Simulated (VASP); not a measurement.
# What PBEsol and r²SCAN cost for Sr3Ru2O5Cl2

The system is a crystal of composition Sr3Ru2O5Cl2. A run at the r²SCAN level (12 atoms, 8×8×8 k mesh) needed 39 min in VASP, with 1 MPI rank on an Intel Xeon.

Cell: 12 atoms, space group I4/mmm, edges of 3.955, 3.955 and 12.448 Å, angles of 80.9°, 80.9° and 90°, 15.81 Å³ per atom. Single point with forces and stress, run with VASP 6.6.1. Settings: plane waves to 600 eV with PAW (Cl, O, Ru_pv, Sr_sv); a 9×9×3 k mesh; no spin polarisation; symmetry off. PBEsol took 20 min with 1 MPI rank on an Intel Xeon. Result: no gap, pressure 0.1 GPa, largest force 1.295 eV/Å.

The forces show that the atoms are well away from equilibrium.

Another cell: 12 atoms, space group I4/mmm, edges of 3.858, 3.858 and 12.504 Å, angles of 81.1°, 81.1° and 90°, 15.13 Å³ per atom. Single point with forces and stress, run with VASP 6.6.1. Settings: plane waves to 660 eV with PAW (Cl, O, Ru_pv, Sr_sv); an 8×8×8 k mesh; no spin polarisation. r²SCAN took 39 min with 1 MPI rank on an Intel Xeon. Result: no gap, pressure 11.0 GPa, largest force 1.943 eV/Å.

The forces show that the atoms are well away from equilibrium. The time of r²SCAN includes a first step with PBE, which took 14 min.

Each step of the r²SCAN run was launched with `mpirun -np 1 vasp_std > vasp.out`.

Times are wall-clock times, each measured once on a shared host, where other jobs can slow it. Results belong to these settings; their convergence is not shown here.
